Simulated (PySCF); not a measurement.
CH12BNOSi: results and run times by method

CH12BNOSi (SMILES C[BH2-][NH3+].O[SiH3]) has 17 atoms, and is taken here as neutral and with spin multiplicity 1. An NMR calculation at the PBE0/pcSseg-1 level (152 basis functions) needed 42 s in PySCF, on 1 thread of an Arm Neoverse N1.

Neighbour distances include: Si–O 1.63 Å, B–N 1.65 Å, B–C 1.62 Å, Si–H 1.46 Å. No bond of normal length joins CH8BN and SiH4O, which come within 1.94 Å. TDDFT calculation with polarisability, computed with PySCF 2.14.0 (with in-house routines). Settings: pcseg-1 (134 functions); density fitting; continuum solvent, methanol. B97-2 (6 singlets; Tamm–Dancoff) took 30 s on 1 thread of an Arm Neoverse N1. Result: lowest singlet excitation 7.15 eV, HOMO–LUMO gap 7.89 eV.

The geometry is the same as above. NMR calculation with field gradients, run with PySCF 2.14.0 (with in-house routines). Settings: pcSseg-1 (152 functions); density fitting. PBE0 took 42 s on 1 thread of an Arm Neoverse N1. Result: mean C shielding 183.3 ppm, mean H shielding 29.06 ppm, HOMO–LUMO gap 7.73 eV.

Each time is the wall time of a single run on a host shared with other jobs, which makes it rough. The results hold for the settings shown, and need not be converged.
